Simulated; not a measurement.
# The cost of calculations on C2HAlN

C2HAlN (SMILES [CH]=C=[N][Al]) has 5 atoms, and is taken here as neutral and with spin multiplicity 2. A run at the MP2/def2-TZVPP level (149 basis functions) finished in 2.1 min, on 1 thread of an Intel Xeon at 2.5 GHz (Skylake/Cascade Lake). Every run below took under five minutes.

Neighbour distances: Al–N 1.83 Å, C–N 1.23 Å, C–C 1.29 Å, C–H 1.07 Å. Single points, run with an electronic-structure code. Settings: unrestricted. Each run used 1 thread of an Intel Xeon at 2.5 GHz (Skylake/Cascade Lake).

| Method | Basis | Energy (hartree) | Correlation energy (hartree) | Dipole (D) | Wall time | Notes |
| --- | --- | --- | --- | --- | --- | --- |
| PBE0 | def2-TZVPD (163 functions) | −373.67935 | – | 1.09 | 43 s | also forces |
| MP2 | def2-TZVPP (149 functions) | −373.17595 | −0.51281 | – | 2.1 min | 8 frozen orbitals |
| CCSD(T) | def2-SVP (65 functions) | −372.89915 | −0.47284 | – | 25 s | 8 frozen orbitals |

No ratio to PBE0/def2-TZVPD is drawn for MP2/def2-TZVPP or CCSD(T)/def2-SVP, since the runs differ in settings.

Another geometry was used too. Neighbour distances: Al–N 1.74 Å, C–N 1.27 Å, C–C 1.23 Å, C–H 1.05 Å. Single point, computed with an electronic-structure code. Settings: def2-SVP (65 functions); unrestricted; no search from other starts. r²SCAN-D4 took 7.2 s on 1 thread of an Intel Xeon at 2.5 GHz (Skylake/Cascade Lake). Result: energy −373.60984 hartree.

The MP2/def2-TZVPP run was launched with `dft run input.yaml --threads 1 --pin off --max-ram 2610MiB --events-out events.jsonl --progress --plain --runs-dir runs`.

Each time is the wall time of a single run on a shared host, where other jobs can slow it. The times of the program are those of a development build of December 2026. Unless noted, its times include a search for a lower state from other starts. Results belong to these settings; their convergence is not shown here.
